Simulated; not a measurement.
# How long does r²SCAN take for CH2Si2Sn?

CH2Si2Sn has 6 atoms, and is taken here as neutral and with spin multiplicity 1. A run at the r²SCAN-D4/def2-SVP level (86 basis functions) finished in 2.8 s, on 1 thread of an Arm Neoverse V2. Every run below took under ten seconds.

Neighbour distances include: Sn–Si 2.50 Å, Sn–C 2.31 Å, Si–Si 2.29 Å, Si–C 1.92 Å. Single points, computed with an electronic-structure code. Each one ran with 1 thread of an Arm Neoverse V2.
- r²SCAN-D4 (def2-SVP, 86 functions; no search from other starts; core potential): 2.8 s; energy −832.28743 hartree
- HF (STO-3G, 52 functions): 0.99 s; energy −6572.90448 hartree

No cost ratio is given, since the runs differ in settings.

The r²SCAN-D4/def2-SVP run was launched with `dft run input.yaml --threads 1 --pin off --max-ram 2610MiB --events-out events.jsonl --progress --plain --runs-dir runs`.

Times are wall-clock times, each measured once on a host shared with other jobs, which makes it rough. The times of the program are those of a development build of December 2026. Unless noted, its times include a search for a lower state from other starts. Results belong to these settings; their convergence is not shown here.
